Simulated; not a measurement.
Li10 at 10 levels of theory: results, times and hardware

Li10 has 10 atoms, and is taken here as neutral and with spin multiplicity 3, which need not be its ground state. A run at the RPA@PBE/def2-TZVP level (140 basis functions) needed 5.0 s, on 4 threads of an Arm Neoverse V1, building on an earlier run. Every run below took under a minute.

Neighbour distances: Li–Li 2.85 to 3.18 Å. Single points, computed with an electronic-structure code. Settings: unrestricted; no search from other starts. Each one ran with 4 threads of an Arm Neoverse V1.

Method    Basis                      Energy (hartree)  Correlation energy (hartree)  Wall time  Notes
BLYP      def2-TZVP (140 functions)  −75.11060         –                             3.2 s      started from an earlier run
PBE       def2-TZVP (140 functions)  −74.94834         –                             3.4 s      started from an earlier run
B97M-V    def2-TZVP (140 functions)  −75.41399         –                             13 s       started from an earlier run
r²SCAN    def2-TZVP (140 functions)  −75.11139         –                             15 s       started from an earlier run
HF        6-31G (90 functions)       −74.44074         –                             1.5 s
PBE0      def2-TZVP (140 functions)  −74.98700         –                             5.5 s      started from an earlier run
r²SCAN0   def2-TZVP (140 functions)  −75.10585         –                             16 s       started from an earlier run
r²SCANh   def2-TZVP (140 functions)  −75.10895         –                             16 s       started from an earlier run
PBE-QIDH  def2-TZVP (140 functions)  −74.99457         –                             11 s       no frozen orbitals; started from an earlier run
RPA@PBE   def2-TZVP (140 functions)  −75.35672         −0.94471                      5.0 s      no frozen orbitals; started from an earlier run

No ratio to PBE/def2-TZVP is drawn for the higher levels, because of a start from an earlier run. ⟨S²⟩ of the unrestricted determinant reaches 3.09, against 2.00 for a pure spin state.

The RPA@PBE/def2-TZVP run was launched with:
    dft run in.yaml --threads 4 --pin off --events-out ev --progress --plain --max-ram 3916MiB

Times are wall-clock times, each measured once on a shared host, where other jobs can slow it. The program was a development build of December 2026, and later builds may differ in speed. Results belong to these settings; their convergence is not shown here.
